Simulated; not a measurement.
# What PBE and PBE0 cost for In5N6

In5N6 has 11 atoms, and is taken here with a charge of −1 and with spin multiplicity 1. A run at the PBE0-D4/def2-TZVP level (436 basis functions) took 5.4 min, on 4 threads of an Arm Neoverse V1. Every run below took under ten minutes.

Neighbour distances: In–In 2.98 to 3.13 Å, In–N 1.99 to 2.17 Å. Single points, computed with an electronic-structure code. Settings: def2-TZVP (436 functions); no search from other starts; core potential. Hardware for each run: 4 threads of an Arm Neoverse V1.

| Method | Energy (hartree) | HOMO–LUMO gap (eV) | Wall time | Notes |
| --- | --- | --- | --- | --- |
| PBE-D4 | −1278.86670 | – | 24 s | started from an earlier run |
| revPBE-D4 | −1279.38652 | – | 24 s | started from an earlier run |
| PBE0-D4 | −1278.74680 | 1.14 | 5.4 min |  |

No ratio to PBE-D4 is drawn for PBE0-D4, since the runs differ in settings.

The PBE0-D4 run was launched with `dft run in.yaml --threads 4 --pin off --events-out ev --progress --plain --max-ram 6963MiB`.

Times are wall-clock times, each measured once on a host shared with other jobs, which makes it rough. The times of the program are those of a development build of December 2026. The results hold for the settings shown, and need not be converged.
